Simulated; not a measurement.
# C2H6OZn: results and run times by method

C2H6OZn (SMILES CC[O][ZnH]) has 10 atoms, and is taken here as neutral and with spin multiplicity 1. A run at the CCSD(T)/def2-SVP level (103 basis functions) finished in 14 s, on 2 threads of an Arm Neoverse V2. Every run below took under a minute.

Neighbour distances include: Zn–O 1.80 Å, C–O 1.41 Å, C–C 1.54 Å, Zn–H 1.52 Å. Single points, run with an electronic-structure code. Hardware for each run: 2 threads of an Arm Neoverse V2.
- PBE0 (def2-TZVPD, 219 functions; also forces): 8.4 s; energy −1934.06772 hartree, HOMO–LUMO gap 6.76 eV, dipole 1.23 D
- MP2 (def2-TZVPP, 241 functions; 8 frozen orbitals): 5.7 s; energy −1933.38234 hartree, correlation energy −1.43808 hartree
- CCSD(T) (def2-SVP, 103 functions; 8 frozen orbitals): 14 s; energy −1932.40833 hartree, correlation energy −0.88734 hartree

No ratio to PBE0/def2-TZVPD is drawn for MP2/def2-TZVPP or CCSD(T)/def2-SVP, since the runs differ in settings.

Another geometry was used too. Neighbour distances include: Zn–O 1.70 Å, C–O 1.39 Å, C–C 1.53 Å, Zn–H 1.46 Å. Single point, run with an electronic-structure code. Settings: def2-SVP (103 functions); no search from other starts. r²SCAN-D4 took 1.9 s on 2 threads of an Arm Neoverse V2. Result: energy −1933.94772 hartree.

The CCSD(T)/def2-SVP run was launched with `dft run input.yaml --threads 2 --pin off --max-ram 4350MiB --events-out events.jsonl --progress --plain --runs-dir runs`.

Each time is the wall time of a single run on a host shared with other jobs, which makes it rough. The program was a development build of December 2026, and later builds may differ in speed. Unless noted, its times include a search for a lower state from other starts. The results hold for the settings shown, and need not be converged.
